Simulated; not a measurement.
# What LDA and CCSD(T) cost for CH9InSi2

CH9InSi2 (SMILES [SiH3][SiH2][CH2][InH2]) has 13 atoms, and is taken here as neutral and with spin multiplicity 1. A run at the CCSD(T)/def2-TZVPP level (291 basis functions) took 5.4 min, on 4 threads of an Arm Neoverse V1. Every run below took under ten minutes.

Neighbour distances include: In–C 2.18 Å, Si–Si 2.34 Å, Si–C 1.86 Å, In–H 1.72 Å. Single points, computed with an electronic-structure code. Settings: core potential. Each run used 4 threads of an Arm Neoverse V1.

| Method | Basis | Energy (hartree) | Correlation energy (hartree) | HOMO–LUMO gap (eV) | Dipole (D) | Wall time | Notes |
| --- | --- | --- | --- | --- | --- | --- | --- |
| LDA | def2-TZVPP (291 functions) | −809.55640 | – | 4.05 | – | 1.9 s |  |
| revPBE-D4 | def2-TZVPP (291 functions) | −812.58245 | – | 4.30 | – | 3.1 s |  |
| B97M-V | def2-TZVPP (291 functions) | −812.50135 | – | 4.62 | – | 13 s |  |
| r²SCAN-D4 | def2-TZVPP (291 functions) | −812.63040 | – | 4.75 | 0.89 | 7.0 s | also forces |
| HSE06-D4 | def2-TZVPP (291 functions) | −812.32880 | – | 5.32 | – | 5.5 s |  |
| PBE0-D4 | def2-TZVPP (291 functions) | −812.34769 | – | 6.06 | – | 4.9 s |  |
| r²SCANh-D4 | def2-TZVPP (291 functions) | −812.61293 | – | 5.41 | – | 8.0 s |  |
| PBE-QIDH | def2-TZVPP (291 functions) | −811.95806 | – | – | – | 9.0 s | 15 frozen orbitals |
| MP2 | def2-QZVPP (549 functions) | −811.15784 | −0.95446 | – | – | 34 s | 15 frozen orbitals |
| RPA@PBE | def2-TZVPP (291 functions) | −811.38796 | −1.27412 | – | – | 8.5 s | 15 frozen orbitals |
| CCSD(T) | def2-TZVPP (291 functions) | −811.00336 | −0.82132 | – | – | 5.4 min | 15 frozen orbitals |

With matching settings and hardware, PBE-QIDH/def2-TZVPP took about 4.7 times as long as LDA/def2-TZVPP, RPA@PBE/def2-TZVPP about 4.5 times and CCSD(T)/def2-TZVPP about 170 times. No ratio to LDA/def2-TZVPP is drawn for r²SCAN-D4/def2-TZVPP or MP2/def2-QZVPP, since the runs differ in settings.

The CCSD(T)/def2-TZVPP run was launched with `dft run in.yaml --threads 4 --pin off --events-out ev --progress --plain --max-ram 10444MiB`.

Times are wall-clock times, each measured once on a host shared with other jobs, which makes it rough. The program was a development build of December 2026, and later builds may differ in speed. Unless noted, its times include a search for a lower state from other starts. The results hold for the settings shown, and need not be converged.
